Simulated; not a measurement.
The cost of calculations on CrSiS

The system is a crystal of composition CrSiS. A run at the r²SCAN level (3 atoms, 12×12×8 k mesh) took 18 s, on 1 thread of an Arm Neoverse V1.

Starting cell: 3 atoms, space group P3m1, edges of 2.989, 2.989 and 5.166 Å, angles of 90°, 90° and 120°, 13.32 Å³ per atom. Relaxation of cell and atoms, computed with an electronic-structure code. Settings: plane waves to 420 eV with PAW; a 12×12×8 k mesh; no spin polarisation. PBE took 47 s on 1 thread of an Arm Neoverse V1. Result: relaxed volume 13.39 Å³/atom, no gap.

Another cell: 3 atoms, space group P3m1, edges of 2.999, 2.999 and 5.159 Å, angles of 90°, 90° and 120°, 13.39 Å³ per atom. Single point with forces and stress, run with an electronic-structure code. Settings: plane waves to 500 eV with PAW; a 12×12×8 k mesh; no spin polarisation. r²SCAN took 18 s on 1 thread of an Arm Neoverse V1. Result: no gap, pressure −2.1 GPa, largest force 0.204 eV/Å.

The r²SCAN run was launched with:
    dft run input.yaml --threads 1 --pin off --max-ram 2560MiB --backend cpu --events-out ev --progress --plain --runs-dir out

Each time is the wall time of a single run on a host shared with other jobs, which makes it rough. The program was a development build of December 2026, and later builds may differ in speed. The results hold for the settings shown, and need not be converged.
